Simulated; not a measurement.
# What HF and r²SCAN cost for CH4AlBCl

CH4AlBCl (SMILES [AlH2][CH2][B+]Cl) has 8 atoms, and is taken here with a charge of +1 and with spin multiplicity 1. A run at the r²SCAN-D4/def2-SVP level (84 basis functions) took 1.4 s, on 2 threads of an Intel Xeon Platinum 8259CL (Cascade Lake). Every run below took under ten seconds.

Neighbour distances include: B–Cl 1.57 Å, Al–C 2.12 Å, B–C 1.46 Å, Al–H 1.53 Å. Single points, computed with an electronic-structure code. Each one ran with 2 threads of an Intel Xeon Platinum 8259CL (Cascade Lake).
- r²SCAN-D4 (def2-SVP, 84 functions; no search from other starts): 1.4 s; energy −767.34654 hartree, HOMO–LUMO gap 4.42 eV
- HF (STO-3G, 32 functions): 0.18 s; energy −757.50205 hartree

No cost ratio is given, since the runs differ in settings.

The r²SCAN-D4/def2-SVP run was launched with `dft run input.yaml --threads 2 --pin off --max-ram 4350MiB --events-out events.jsonl --progress --plain --runs-dir runs`.

Times are wall-clock times, each measured once on a host shared with other jobs, which makes it rough. The times of the program are those of a development build of December 2026. Unless noted, its times include a search for a lower state from other starts. Results belong to these settings; their convergence is not shown here.
